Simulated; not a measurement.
# C2Cl2N2Si: results and run times by method

C2Cl2N2Si (SMILES N#C[Si](Cl)(Cl)C#N) has 7 atoms, and is taken here as neutral and with spin multiplicity 1. A run at the CCSD(T)/def2-TZVPP level (250 basis functions) took 2.3 min, on 4 threads of an Arm Neoverse V2. Every run below took under five minutes.

Neighbour distances: Si–Cl 2.01 Å, Si–C 1.83 Å, C–N 1.15 Å. Single points, computed with an electronic-structure code. Each one ran with 4 threads of an Arm Neoverse V2.

| Method | Basis | Energy (hartree) | Correlation energy (hartree) | HOMO–LUMO gap (eV) | Dipole (D) | Wall time | Notes |
| --- | --- | --- | --- | --- | --- | --- | --- |
| LDA | def2-TZVPP (250 functions) | −1390.10414 | – | 5.68 | – | 1.2 s |  |
| BLYP-D4 | def2-TZVPP (250 functions) | −1395.78303 | – | 5.80 | – | 1.9 s |  |
| B97M-V | def2-TZVPP (250 functions) | −1395.48031 | – | 6.49 | – | 6.5 s |  |
| r²SCAN-D4 | def2-TZVPP (250 functions) | −1395.61717 | – | 6.33 | 2.86 | 4.4 s | also forces |
| HSE06-D4 | def2-TZVPP (250 functions) | −1395.13442 | – | 7.36 | – | 3.4 s |  |
| PBE0-D4 | def2-TZVPP (250 functions) | −1395.16555 | – | 8.15 | – | 3.0 s |  |
| r²SCAN0-D4 | def2-TZVPP (250 functions) | −1395.57344 | – | 8.48 | – | 5.5 s |  |
| B2PLYP | def2-TZVPP (250 functions) | −1395.29642 | – | – | – | 5.5 s | 19 frozen orbitals |
| MP2 | def2-QZVPP (438 functions) | −1394.06163 | −1.23805 | – | – | 16 s | 19 frozen orbitals |
| RPA@PBE | def2-TZVPP (250 functions) | −1394.49460 | −1.78837 | – | – | 4.1 s | 19 frozen orbitals |
| CCSD(T) | def2-TZVPP (250 functions) | −1394.01834 | −1.23592 | – | – | 2.3 min | 19 frozen orbitals |

On like hardware and at like settings, B2PLYP/def2-TZVPP took about 4.6 times as long as LDA/def2-TZVPP, RPA@PBE/def2-TZVPP about 3.4 times and CCSD(T)/def2-TZVPP about 110 times. No ratio to LDA/def2-TZVPP is drawn for r²SCAN-D4/def2-TZVPP or MP2/def2-QZVPP, since the runs differ in settings.

The CCSD(T)/def2-TZVPP run was launched with `dft run in.yaml --threads 4 --pin off --events-out ev --progress --plain --max-ram 10444MiB`.

Each time is the wall time of a single run on a shared host, where other jobs can slow it. The program was a development build of December 2026, and later builds may differ in speed. Unless noted, its times include a search for a lower state from other starts. Results belong to these settings; their convergence is not shown here.
